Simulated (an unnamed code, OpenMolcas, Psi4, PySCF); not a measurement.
# Timings for CH3NO: PBE, CCSD(T) and more

CH3NO (SMILES C=NO) has 6 atoms, and is taken here as neutral and with spin multiplicity 3, which need not be its ground state. A run at the CCSD(T)/def2-TZVP level (111 basis functions) needed 2.0 min in the unnamed code, on 1 thread of an Arm Neoverse V1.

Neighbour distances: N–O 1.38 Å, C–N 1.26 Å, O–H 0.96 Å, C–H 1.08 to 1.09 Å. Single points, computed with the unnamed code. Settings: def2-TZVP (111 functions); unrestricted. Each run used 1 thread of an Arm Neoverse V1.

| Method | Energy (hartree) | Correlation energy (hartree) | Wall time | Notes |
| --- | --- | --- | --- | --- |
| BLYP | −169.68825 | – | 12 s |  |
| SVWN5 | −168.37336 | – | 7.2 s |  |
| r²SCAN | −169.64096 | – | 19 s |  |
| HF | −168.79413 | – | 8.7 s |  |
| B3LYP | −169.73063 | – | 11 s |  |
| PBE0 | −169.53769 | – | 12 s |  |
| ωB97M-V | −169.65883 | – | 98 s |  |
| B2PLYP | −169.59366 | – | 17 s | 3 frozen orbitals |
| MP2 | −169.33822 | −0.54409 | 5.7 s | 3 frozen orbitals |
| RPA@PBE | −169.65543 | −0.90127 | 23 s | 3 frozen orbitals |
| CCSD(T) | −169.39022 | −0.59609 | 2.0 min | 3 frozen orbitals |

No ratio to BLYP is drawn for the higher levels, because of different settings or searches for a lower state. MP2 gives 91 % of the correlation energy of CCSD(T).

The geometry is the same as above. Single points, run with Psi4 1.11. Settings: def2-TZVP (111 functions); unrestricted.

| Method | Energy (hartree) | Correlation energy (hartree) | Dipole (D) | Hardware | Notes |
| --- | --- | --- | --- | --- | --- |
| PBE | −169.53533 | – | 1.36 | 1 thread, Intel Xeon Platinum 8488C (Sapphire Rapids) |  |
| r²SCAN | −169.64096 | – | 1.18 | 1 thread, Intel Xeon Platinum 8488C (Sapphire Rapids) | also forces |
| HF | −168.75687 | – | 2.03 | 1 thread, Intel Xeon 6975P-C (Granite Rapids) | also forces |
| PBE0 | −169.53769 | – | 1.14 | 1 thread, Intel Xeon 6975P-C (Granite Rapids) | also forces |
| DSD-PBEP86 | −169.41072 | – | – | 1 thread, Intel Xeon Platinum 8375C (Ice Lake) | 3 frozen orbitals; density fitting for correlation |
| MP2 | −169.31011 | −0.55323 | – | 1 thread, Intel Xeon 6975P-C (Granite Rapids) | 3 frozen orbitals |
| MP3 | −169.33034 | −0.57346 | – | 1 thread, Intel Xeon Platinum 8375C (Ice Lake) | 3 frozen orbitals |
| CCSD | −169.33737 | −0.58049 | – | 1 thread, Intel Xeon Platinum 8488C (Sapphire Rapids) | 3 frozen orbitals |

MP2 gives 95 % of the correlation energy of CCSD.

The geometry is the same as above. Single points, computed with PySCF 2.14.0. Settings: def2-TZVP (111 functions); unrestricted. Hardware for each run: 1 thread of an Arm Neoverse V1.

| Method | Energy (hartree) | Dipole (D) | Notes |
| --- | --- | --- | --- |
| PBE | −169.53533 | 1.36 |  |
| r²SCAN | −169.64096 | 1.18 |  |
| B3LYP | −169.73063 | 1.20 |  |
| B2PLYP | −169.59366 | – | 3 frozen orbitals |

The geometry is the same as above. Single points, computed with OpenMolcas 26.06. Settings: def2-TZVP (111 functions); unrestricted. Hardware for each run: 1 thread of an Arm Neoverse V2.

| Method | Energy (hartree) | Dipole (D) |
| --- | --- | --- |
| PBE | −169.53533 | 1.36 |
| r²SCAN | −169.64096 | 1.18 |
| HF | −168.79413 | 0.52 |
| B3LYP | −169.73063 | 1.20 |

The CCSD(T) run was launched with `dft run in.yaml --threads 1 --pin off --max-ram 3480MiB --events-out events.jsonl --progress --plain --runs-dir runs`.

Times are wall-clock times, each measured once on a host shared with other jobs, which makes it rough. The unnamed code was a development build of December 2026, and later builds may differ in speed. Unless noted, its times include a search for a lower state from other starts. The results hold for the settings shown, and need not be converged.
